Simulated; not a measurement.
# GaBGeHF at 2 levels of theory: results, times and hardware

GaBGeHF (SMILES F[BH][Ge][Ga]) has 5 atoms, and is taken here as neutral and with spin multiplicity 3, which need not be its ground state. A run at the CCSD(T)/def2-TZVP level (164 basis functions) took 4.7 min, on 2 threads of an Intel Xeon Platinum 8259CL (Cascade Lake). Every run below took under five minutes.

Neighbour distances: Ga–Ge 2.42 Å, B–Ge 2.13 Å, B–F 1.34 Å, B–H 1.22 Å. Single points, run with an electronic-structure code. Settings: unrestricted. Each run used 2 threads of an Intel Xeon Platinum 8259CL (Cascade Lake).

| Method | Basis | Energy (hartree) | Correlation energy (hartree) | Dipole (D) | Wall time | Notes |
| --- | --- | --- | --- | --- | --- | --- |
| PBE0 | def2-TZVPD (194 functions) | −4126.56299 | – | 1.54 | 14 s | also forces |
| CCSD(T) | def2-TZVP (164 functions) | −4124.19025 | −0.80322 | – | 4.7 min | 20 frozen orbitals |

No cost ratio is given, since the runs differ in settings.

The CCSD(T)/def2-TZVP run was launched with `dft run input.yaml --threads 2 --pin off --max-ram 4350MiB --events-out events.jsonl --progress --plain --runs-dir runs`.

Times are wall-clock times, each measured once on a shared host, where other jobs can slow it. The times of the program are those of a development build of December 2026. Unless noted, its times include a search for a lower state from other starts. Results belong to these settings; their convergence is not shown here.
